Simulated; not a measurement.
# The cost of calculations on WSb

The system is a crystal of composition WSb. A run at the r²SCAN level (2 atoms, 10×10×10 k mesh) needed 6.2 s, on 2 threads of an Arm Neoverse V2. Every run below took under ten seconds.

Cell: 2 atoms, space group F-43m, edges of 4.348 Å, angles of 60°, 29.06 Å³ per atom. Single points with forces and stress, run with an electronic-structure code. Settings: no spin polarisation. Each run used 2 threads of an Arm Neoverse V2.

| Method | Basis | k mesh | Gap (eV) | Pressure (GPa) | Wall time |
| --- | --- | --- | --- | --- | --- |
| PBE | PAW, 420 eV | 6×6×6 | none | 0.0 | 0.89 s |
| r²SCAN | PAW, 500 eV | 10×10×10 | none | −1.8 | 6.2 s |

No ratio is drawn from the two times, since the runs differ in settings.

The r²SCAN run was launched with `dft run input.yaml --threads 2 --pin off --max-ram 2662MiB --backend cpu --events-out ev --progress --plain --runs-dir out`.

Each time is the wall time of a single run on a host shared with other jobs, which makes it rough. The times of the program are those of a development build of December 2026. The results hold for the settings shown, and need not be converged.
